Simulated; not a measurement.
# C7H9P at 3 levels of theory: results, times and hardware

C7H9P (SMILES Cc1cccc(C)p1) has 17 atoms, and is taken here as neutral and with spin multiplicity 1. A run at the CCSD(T)/def2-SVP level (161 basis functions) needed 90 s, on 2 threads of an Arm Neoverse V2. Every run below took under five minutes.

Neighbour distances: C–P 1.75 Å, C–C 1.39 to 1.51 Å, C–H 1.09 to 1.10 Å. Single points, computed with an electronic-structure code. Hardware for each run: 2 threads of an Arm Neoverse V2.
- MP2 (def2-TZVPP, 385 functions; 12 frozen orbitals): 28 s; energy −612.43906 hartree, correlation energy −1.29130 hartree
- CCSD(T) (def2-SVP, 161 functions; 12 frozen orbitals): 90 s; energy −611.90836 hartree, correlation energy −1.17015 hartree

No ratio is drawn from the two times, since the runs differ in settings.

Another geometry was used too. Neighbour distances: C–P 1.74 Å, C–C 1.38 to 1.50 Å, C–H 1.08 to 1.09 Å. Single point, run with an electronic-structure code. Settings: def2-SVP (161 functions); no search from other starts. r²SCAN-D4 took 4.2 s on 2 threads of an Arm Neoverse V2. Result: energy −613.01842 hartree, HOMO–LUMO gap 4.22 eV.

The CCSD(T)/def2-SVP run was launched with `dft run input.yaml --threads 2 --pin off --max-ram 5220MiB --events-out events.jsonl --progress --plain --runs-dir runs`.

Times are wall-clock times, each measured once on a shared host, where other jobs can slow it. The times of the program are those of a development build of December 2026. Unless noted, its times include a search for a lower state from other starts. The results hold for the settings shown, and need not be converged.
